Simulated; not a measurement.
# How long does PBE0 take for Li5Al3?

Li5Al3 has 8 atoms, and is taken here with a charge of −1 and with spin multiplicity 2. A run at the PBE0-D4/def2-TZVPD level (214 basis functions) needed 10 s, on 4 threads of an Arm Neoverse V2, building on an earlier run. Every run below took under a minute.

Neighbour distances: Al–Al 2.56 to 2.66 Å, Li–Al 2.55 to 2.74 Å, Li–Li 2.95 Å. Single points, run with an electronic-structure code. Settings: def2-TZVPD (214 functions); unrestricted; no search from other starts; started from an earlier run. Each run used 4 threads of an Arm Neoverse V2.
- PBE-D4: 6.0 s; energy −764.47945 hartree
- r²SCAN-D4: 36 s; energy −764.87342 hartree
- PBE0-D4: 10 s; energy −764.55137 hartree

No ratio to PBE-D4 is drawn for r²SCAN-D4 or PBE0-D4, because of a start from an earlier run. The highest filled level lies above zero in at least one run, where the extra charge is then held only by the finite basis.

The PBE0-D4 run was launched with `dft run in.yaml --threads 4 --pin off --events-out ev --progress --plain --max-ram 3916MiB`.

Each time is the wall time of a single run on a host shared with other jobs, which makes it rough. The times of the program are those of a development build of December 2026. Results belong to these settings; their convergence is not shown here.
